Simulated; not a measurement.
# C4H8BNSi at 2 levels of theory: results, times and hardware

C4H8BNSi (SMILES BC1=C[SiH2]C(N)=C1) has 15 atoms, and is taken here as neutral and with spin multiplicity 1. A run at the r²SCAN-D4/def2-SVP level (142 basis functions) took 1.7 s, on 2 threads of an Intel Xeon 6975P-C (Granite Rapids). Every run below took under ten seconds.

Neighbour distances include: Si–C 1.87 to 1.90 Å, C–N 1.38 Å, C–C 1.35 to 1.46 Å, B–C 1.54 Å. Single points, run with an electronic-structure code. Each run used 2 threads of an Intel Xeon 6975P-C (Granite Rapids).
- r²SCAN-D4 (def2-SVP, 142 functions; no search from other starts): 1.7 s; energy −525.83758 hartree, HOMO–LUMO gap 1.81 eV
- HF (STO-3G, 47 functions): 0.22 s; energy −517.92662 hartree

No cost ratio is given, since the runs differ in settings.

The r²SCAN-D4/def2-SVP run was launched with `dft run input.yaml --threads 2 --pin off --max-ram 5220MiB --events-out events.jsonl --progress --plain --runs-dir runs`.

Each time is the wall time of a single run on a shared host, where other jobs can slow it. The times of the program are those of a development build of December 2026. Unless noted, its times include a search for a lower state from other starts. Results belong to these settings; their convergence is not shown here.
